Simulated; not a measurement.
# C4H4ClFO3: results and run times by method

C4H4ClFO3 (SMILES O=C1OCC(F)(CCl)O1) has 13 atoms, and is taken here as neutral and with spin multiplicity 1. A run at the CCSD(T)/def2-SVP level (150 basis functions) needed 58 s, on 4 threads of an Arm Neoverse V1. Every run below took under a minute.

Neighbour distances include: C–Cl 1.79 Å, C–F 1.38 Å, C–O 1.18 to 1.42 Å, C–C 1.52 to 1.54 Å. Single points, computed with an electronic-structure code. Each run used 4 threads of an Arm Neoverse V1.

| Method | Basis | Energy (hartree) | Correlation energy (hartree) | HOMO–LUMO gap (eV) | Dipole (D) | Wall time | Notes |
| --- | --- | --- | --- | --- | --- | --- | --- |
| PBE0 | def2-SVPD (231 functions) | −939.44753 | – | 8.90 | 4.87 | 9.0 s | also forces |
| MP2 | def2-TZVPP (346 functions) | −939.32190 | −1.76213 | – | – | 12 s | 13 frozen orbitals |
| CCSD(T) | def2-SVP (150 functions) | −938.29553 | −1.46801 | – | – | 58 s | 13 frozen orbitals |

No ratio to PBE0/def2-SVPD is drawn for MP2/def2-TZVPP or CCSD(T)/def2-SVP, since the runs differ in settings.

Another geometry was used too. Neighbour distances include: C–Cl 1.77 Å, C–F 1.38 Å, C–O 1.18 to 1.41 Å, C–C 1.53 to 1.54 Å. Single point, run with an electronic-structure code. Settings: def2-SVP (150 functions); no search from other starts. r²SCAN-D4 took 2.4 s on 4 threads of an Arm Neoverse V1. Result: energy −939.79626 hartree.

The CCSD(T)/def2-SVP run was launched with `dft run input.yaml --threads 4 --pin off --max-ram 7830MiB --events-out events.jsonl --progress --plain --runs-dir runs`.

Times are wall-clock times, each measured once on a shared host, where other jobs can slow it. The program was a development build of December 2026, and later builds may differ in speed. Unless noted, its times include a search for a lower state from other starts. The results hold for the settings shown, and need not be converged.
